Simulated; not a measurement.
Timings for ZrH2O2I2: LDA, CCSD(T) and more

ZrH2O2I2 (SMILES [OH][Zr]([OH])([I])[I]) has 7 atoms, and is taken here as neutral and with spin multiplicity 1. A run at the CCSD(T)/def2-TZVPP level (246 basis functions) needed 7.0 min, on 4 threads of an Intel Xeon Platinum 8259CL (Cascade Lake). Every run below took under ten minutes.

Neighbour distances: Zr–I 2.73 Å, Zr–O 1.89 Å, O–H 0.95 Å. Single points, computed with an electronic-structure code. Settings: core potential. Hardware for each run: 4 threads of an Intel Xeon Platinum 8259CL (Cascade Lake).

Method      Basis                       Energy (hartree)  Correlation energy (hartree)  HOMO–LUMO gap (eV)  Dipole (D)  Wall time  Notes
LDA         def2-TZVPP (246 functions)  −792.47452        –                             3.75                –           1.6 s
BLYP-D4     def2-TZVPP (246 functions)  −794.34029        –                             3.73                –           2.7 s
B97M-V      def2-TZVPP (246 functions)  −794.41582        –                             4.24                –           8.5 s
r²SCAN-D4   def2-TZVPP (246 functions)  −794.67469        –                             4.21                4.01        5.5 s      also forces
HSE06-D4    def2-TZVPP (246 functions)  −794.33323        –                             4.84                –           4.8 s
PBE0-D4     def2-TZVPP (246 functions)  −794.34418        –                             5.59                –           4.0 s
r²SCANh-D4  def2-TZVPP (246 functions)  −794.62786        –                             4.87                –           6.0 s
B2PLYP      def2-TZVPP (246 functions)  −793.97542        –                             –                   –           8.0 s      10 frozen orbitals
MP2         def2-QZVPP (419 functions)  −793.38486        −2.25675                      –                   –           19 s       10 frozen orbitals
RPA@PBE     def2-TZVPP (246 functions)  −793.49489        −2.45852                      –                   –           7.0 s      10 frozen orbitals
CCSD(T)     def2-TZVPP (246 functions)  −792.92877        −1.81432                      –                   –           7.0 min    10 frozen orbitals

At the same numerical settings on the same kind of machine, B2PLYP/def2-TZVPP took about 5.2 times as long as LDA/def2-TZVPP, RPA@PBE/def2-TZVPP about 4.5 times and CCSD(T)/def2-TZVPP about 270 times. No ratio to LDA/def2-TZVPP is drawn for r²SCAN-D4/def2-TZVPP or MP2/def2-QZVPP, since the runs differ in settings.

The CCSD(T)/def2-TZVPP run was launched with:
    dft run in.yaml --threads 4 --pin off --events-out ev --progress --plain --max-ram 11315MiB

Each time is the wall time of a single run on a host shared with other jobs, which makes it rough. The times of the program are those of a development build of December 2026. Unless noted, its times include a search for a lower state from other starts. The results hold for the settings shown, and need not be converged.
